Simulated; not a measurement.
# CH3PSi2: results and run times by method

CH3PSi2 has 7 atoms, and is taken here as neutral and with spin multiplicity 1. A run at the r²SCAN-D4/def2-SVP level (83 basis functions) finished in 1.6 s, on 2 threads of an Intel Xeon Platinum 8259CL (Cascade Lake). Every run below took under ten seconds.

Neighbour distances: Si–P 2.31 to 2.72 Å, Si–C 1.78 to 1.87 Å, P–H 1.39 Å, C–H 1.08 Å. Single points, computed with an electronic-structure code. Hardware for each run: 2 threads of an Intel Xeon Platinum 8259CL (Cascade Lake).

| Method | Basis | Energy (hartree) | HOMO–LUMO gap (eV) | Wall time | Notes |
| --- | --- | --- | --- | --- | --- |
| r²SCAN-D4 | def2-SVP (83 functions) | −959.72011 | 1.65 | 1.6 s | no search from other starts |
| HF | STO-3G (35 functions) | −947.10577 | – | 0.22 s |  |

No ratio is drawn from the two times, since the runs differ in settings.

The r²SCAN-D4/def2-SVP run was launched with `dft run input.yaml --threads 2 --pin off --max-ram 4350MiB --events-out events.jsonl --progress --plain --runs-dir runs`.

Each time is the wall time of a single run on a host shared with other jobs, which makes it rough. The times of the program are those of a development build of December 2026. Unless noted, its times include a search for a lower state from other starts. Results belong to these settings; their convergence is not shown here.
